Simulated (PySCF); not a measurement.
# What PBE0 and HSE06 cost for C7H12O

C7H12O (SMILES CCCC1C=CCO1) has 20 atoms, and is taken here as neutral and with spin multiplicity 1. A TDDFT calculation at the HSE06/def2-SVPD level (259 basis functions) finished in 66 s in PySCF, on 1 thread of an Intel Xeon Platinum 8488C (Sapphire Rapids).

Neighbour distances: C–O 1.42 to 1.43 Å, C–C 1.32 to 1.54 Å, C–H 1.07 to 1.10 Å. TDDFT calculation with polarisability, computed with PySCF 2.14.0 (with in-house routines). Settings: def2-SVPD (259 functions); density fitting. HSE06 (3 singlets and 2 triplets; Tamm–Dancoff) took 66 s on 1 thread of an Intel Xeon Platinum 8488C (Sapphire Rapids). Result: lowest singlet excitation 6.00 eV, HOMO–LUMO gap 6.26 eV.

Neighbour distances: C–O 1.42 to 1.43 Å, C–C 1.32 to 1.54 Å, C–H 1.07 to 1.10 Å. TDDFT calculation with polarisability, run with PySCF 2.14.0 (with in-house routines). Settings: def2-SVPD (259 functions); density fitting. PBE0 (6 singlets and 2 triplets) took 40 s on 1 thread of an Arm Neoverse V2. Result: lowest singlet excitation 5.97 eV, HOMO–LUMO gap 7.05 eV.

Each time is the wall time of a single run on a shared host, where other jobs can slow it. The results hold for the settings shown, and need not be converged.
